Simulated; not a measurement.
How long does PBE0 take for C12H24Br3MnO3?

C12H24Br3MnO3 has 43 atoms, and is taken here with a charge of +1 and with spin multiplicity 4, which need not be its ground state. A run at the PBE0-D4/def2-TZVP level (798 basis functions) finished in 14 s, on one NVIDIA H100 GPU and 2 threads of an AMD EPYC 7R13 (Zen 3). Every run below took under a minute.

Neighbour distances include: Mn–Br 2.38 to 2.49 Å, Mn–O 2.08 to 2.34 Å, C–O 1.44 to 1.47 Å, C–C 1.52 to 1.53 Å. Single points, run with an electronic-structure code. Settings: def2-TZVP (798 functions); unrestricted; no search from other starts; density fitting. Each one ran with one NVIDIA H100 GPU and 2 threads of an AMD EPYC 7R13 (Zen 3).

Method     Energy (hartree)  Wall time  Notes
PBE-D4     −9568.81182       9.5 s      started from an earlier run
revPBE-D4  −9570.18704       9.0 s      started from an earlier run
r²SCAN-D4  −9570.60088       11 s       started from an earlier run
HF         −9560.16936       12 s       started from an earlier run
PBE0-D4    −9569.13337       14 s

No ratio to PBE-D4 is drawn for r²SCAN-D4 or PBE0-D4, because of different settings or a start from an earlier run. ⟨S²⟩ of the unrestricted determinant reaches 5.71, against 3.75 for a pure spin state.

The PBE0-D4 run was launched with:
    dft run in.yaml --threads 2 --pin off --events-out ev --progress --plain --max-ram 22528MiB --backend cuda --devices 0, --max-vram 18GiB

Each time is the wall time of a single run on a shared host, where other jobs can slow it. Other jobs may have used the GPU too. The program was a development build of December 2026, and later builds may differ in speed. Results belong to these settings; their convergence is not shown here.
